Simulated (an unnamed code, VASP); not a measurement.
# Sr4Y4N4O4: results and run times by method

The system is an interface cell of composition Sr4Y4N4O4. A run at the HSE06 level (16 atoms, 6×6×1 k mesh) took 19 s in the unnamed code, on one NVIDIA H100 GPU and 2 threads of an AMD EPYC 7R13 (Zen 3).

Cell: 16 atoms, edges of 3.469, 3.469 and 20.451 Å, angles of 90°. Single points, computed with the unnamed code. Settings: no spin polarisation. Each run used one NVIDIA H100 GPU and 2 threads of an AMD EPYC 7R13 (Zen 3).

| Method | Basis | k mesh | Gap (eV) | Largest force (eV/Å) | Wall time | Notes |
| --- | --- | --- | --- | --- | --- | --- |
| r²SCAN | PAW (an earlier set), 500 eV | 8×8×2 | 0.79 | 0.044 | 4.4 s | also forces |
| HSE06 | PAW (an earlier set), 420 eV | 6×6×1 | 1.33 | – | 19 s |  |

No ratio is drawn from the two times, since the runs differ in settings.

Another structure of this composition: 16 atoms, edges of 3.673, 3.673 and 19.958 Å, angles of 90°. Single points with forces and stress, computed with VASP 6.6.1. Settings: an 8×8×2 k mesh; no spin polarisation. Hardware for each run: 1 MPI rank on an AMD EPYC (Zen 5).

| Method | Basis | Gap (eV) | Largest force (eV/Å) | Notes |
| --- | --- | --- | --- | --- |
| PBE | PAW (N, O, Sr_sv, Y_sv), 520 eV | 0.53 | 0.028 |  |
| r²SCAN | PAW (N, O, Sr_sv, Y_sv), 580 eV | 0.92 | 0.054 | also fields on a grid |

r²SCAN includes a first step with PBE.

Each step of the r²SCAN (VASP) run was launched with `mpirun -np 1 vasp_std > vasp.out`.

Times are wall-clock times, each measured once on a host shared with other jobs, which makes it rough. Other jobs may have used the GPU too. The times of the unnamed code are those of a development build of December 2026. Gaps lie between the cell's highest filled and lowest empty level on the k mesh. The results hold for the settings shown, and need not be converged.
